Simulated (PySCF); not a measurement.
# CH3BrMgO: results and run times by method

CH3BrMgO (SMILES C[O][Mg][Br]) has 7 atoms, and is taken here as neutral and with spin multiplicity 1. A run at the PBE0/def2-SVP level (93 basis functions) took 50 s in PySCF, on 1 thread of an Intel Xeon at 2.7 GHz.

Neighbour distances: Mg–Br 2.33 Å, Mg–O 1.75 Å, C–O 1.38 Å, C–H 1.10 Å. Single points with forces, run with PySCF 2.14.0. Each one ran with 1 thread of an Intel Xeon at 2.7 GHz.
- PBE (STO-3G, 40 functions): 19 s; energy −2856.55228 hartree, HOMO–LUMO gap 4.11 eV, dipole 2.03 D
- r²SCAN (def2-SVP, 93 functions): 71 s; energy −2888.91018 hartree, HOMO–LUMO gap 4.53 eV, dipole 1.60 D
- HF (def2-SVP, 93 functions): 11 s; energy −2886.14783 hartree, HOMO–LUMO gap 11.91 eV, dipole 1.75 D
- B3LYP (6-31G*, 90 functions; Cartesian functions): 42 s; energy −2889.20737 hartree, HOMO–LUMO gap 5.35 eV, dipole 1.89 D
- PBE0 (def2-SVP, 93 functions): 50 s; energy −2888.47301 hartree, HOMO–LUMO gap 6.00 eV, dipole 1.54 D

At the same numerical settings on the same kind of machine, PBE0/def2-SVP took about 4.6 times as long as HF/def2-SVP. No ratio to HF/def2-SVP is drawn for B3LYP/6-31G*, since the runs differ in settings.

The PBE0/def2-SVP run was launched with `OMP_NUM_THREADS=1 python input.py`.

Times are wall-clock times, each measured once on a host shared with other jobs, which makes it rough. The results hold for the settings shown, and need not be converged.
